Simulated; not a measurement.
# The cost of calculations on C2H9NSSi

C2H9NSSi (SMILES NC[SiH2]CS) has 14 atoms, and is taken here as neutral and with spin multiplicity 1. A run at the r²SCAN-D4/def2-SVP level (123 basis functions) needed 2.8 s, on 2 threads of an Arm Neoverse V2.

Neighbour distances include: C–S 1.83 Å, Si–C 1.91 to 1.92 Å, C–N 1.46 Å, S–H 1.33 Å. Single points, computed with an electronic-structure code. Hardware for each run: 2 threads of an Arm Neoverse V2.

| Method | Basis | Energy (hartree) | HOMO–LUMO gap (eV) | Wall time | Notes |
| --- | --- | --- | --- | --- | --- |
| r²SCAN-D4 | def2-SVP (123 functions) | −823.60324 | 5.44 | 2.8 s | no search from other starts |
| HF | STO-3G (42 functions) | −812.56808 | – | 0.22 s |  |

No ratio is drawn from the two times, since the runs differ in settings.

The r²SCAN-D4/def2-SVP run was launched with `dft run input.yaml --threads 2 --pin off --max-ram 5220MiB --events-out events.jsonl --progress --plain --runs-dir runs`.

Each time is the wall time of a single run on a host shared with other jobs, which makes it rough. The times of the program are those of a development build of December 2026. Unless noted, its times include a search for a lower state from other starts. Results belong to these settings; their convergence is not shown here.
